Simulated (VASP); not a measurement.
# The cost of calculations on Mg3SbP

The system is a crystal of composition Mg3SbP. A relaxation of cell and atoms at the r²SCAN level (5 atoms, 3×3×3 k mesh) finished in 2.4 min in VASP, with 1 MPI rank on an Intel Xeon 6975P-C (Granite Rapids). Every run below took under five minutes.

Cell: 5 atoms, space group Pm-3m, edges of 4.883 Å, angles of 90°, 23.28 Å³ per atom. Single point, run with VASP 6.6.1. Settings: plane waves to 520 eV with PAW (Mg, P, Sb); an 8×8×8 k mesh; no spin polarisation. PBE took 61 s with 1 MPI rank on an Intel Xeon Platinum 8488C (Sapphire Rapids). Result: gap 0.05 eV, pressure −0.1 GPa.

Starting cell: 5 atoms, space group Pm-3m, edges of 5.200 Å, angles of 90°, 28.12 Å³ per atom. Relaxation of cell and atoms, computed with VASP 6.6.1. Settings: plane waves to 600 eV with PAW (Mg, P, Sb); a 3×3×3 k mesh; no spin polarisation. r²SCAN took 2.4 min with 1 MPI rank on an Intel Xeon 6975P-C (Granite Rapids). Result: relaxed volume 22.85 Å³/atom, gap 0.45 eV.

The time of r²SCAN includes a first step with PBE, which took 12 s.

Each step of the r²SCAN run was launched with `mpirun -np 1 vasp_std > vasp.out`.

Each time is the wall time of a single run on a shared host, where other jobs can slow it. Gaps are read on the k mesh, which can miss the band edges. Results belong to these settings; their convergence is not shown here.
